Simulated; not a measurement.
BHSO3: results and run times by method

BHSO3 (SMILES B=O.O=[S+][O-]) has 6 atoms, and is taken here as neutral and with spin multiplicity 1. A run at the r²SCAN-D4/def2-SVP level (79 basis functions) needed 4.5 s, on 1 thread of an Intel Xeon at 2.5 GHz (Skylake/Cascade Lake). Every run below took under ten seconds.

Neighbour distances: S–O 1.44 Å, B–O 1.19 Å, B–H 1.14 Å. No bond of normal length joins BHO and SO2, which come within 2.35 Å. Single points, run with an electronic-structure code. Each one ran with 1 thread of an Intel Xeon at 2.5 GHz (Skylake/Cascade Lake).

Method     Basis                    Energy (hartree)  Wall time  Notes
r²SCAN-D4  def2-SVP (79 functions)  −648.82292        4.5 s      no search from other starts
HF         STO-3G (30 functions)    −639.43255        1.2 s

No ratio is drawn from the two times, since the runs differ in settings.

The r²SCAN-D4/def2-SVP run was launched with:
    dft run input.yaml --threads 1 --pin off --max-ram 2610MiB --events-out events.jsonl --progress --plain --runs-dir runs

Times are wall-clock times, each measured once on a host shared with other jobs, which makes it rough. The program was a development build of December 2026, and later builds may differ in speed. Unless noted, its times include a search for a lower state from other starts. Results belong to these settings; their convergence is not shown here.
